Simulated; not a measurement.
What PBE and CCSD(T) cost for C2H8N2Si

C2H8N2Si (SMILES NCN=C[SiH3]) has 13 atoms, and is taken here as neutral and with spin multiplicity 1. A run at the CCSD(T)/def2-TZVPP level (278 basis functions) took 3.6 min, on 4 threads of an Arm Neoverse V1. Every run below took under five minutes.

Neighbour distances include: Si–C 1.88 Å, C–N 1.26 to 1.45 Å, Si–H 1.48 to 1.49 Å, N–H 1.01 Å. Single points, run with an electronic-structure code. Each one ran with 4 threads of an Arm Neoverse V1.

Method     Basis                       Energy (hartree)  Correlation energy (hartree)  HOMO–LUMO gap (eV)  Dipole (D)  Wall time  Notes
PBE-D4     def2-TZVPP (278 functions)  −479.67735        –                             3.58                1.63        2.8 s      also forces
r²SCAN-D4  def2-TZVPP (278 functions)  −479.92412        –                             4.08                1.66        5.0 s      also forces
B3LYP-D4   def2-TZVPP (278 functions)  −480.10782        –                             5.69                1.66        5.0 s      also forces
PBE0-D4    def2-TZVPP (278 functions)  −479.72038        –                             6.15                –           3.0 s
ωB97X-V    def2-TZVPP (278 functions)  −479.95925        –                             10.94               –           8.5 s
B2PLYP     def2-TZVPP (278 functions)  −479.78077        –                             –                   –           6.5 s      9 frozen orbitals
MP2        def2-QZVPP (538 functions)  −479.22006        −0.93205                      –                   –           31 s       9 frozen orbitals
CCSD(T)    def2-TZVPP (278 functions)  −479.22976        −0.95993                      –                   –           3.6 min    9 frozen orbitals

At the same numerical settings on the same kind of machine, r²SCAN-D4/def2-TZVPP took about 1.8 times as long as PBE-D4/def2-TZVPP, and B3LYP-D4/def2-TZVPP about 1.8 times. No ratio to PBE-D4/def2-TZVPP is drawn for the other higher levels, since the runs differ in settings.

The CCSD(T)/def2-TZVPP run was launched with:
    dft run in.yaml --threads 4 --pin off --events-out ev --progress --plain --max-ram 10444MiB

Times are wall-clock times, each measured once on a shared host, where other jobs can slow it. The times of the program are those of a development build of December 2026. Unless noted, its times include a search for a lower state from other starts. Results belong to these settings; their convergence is not shown here.
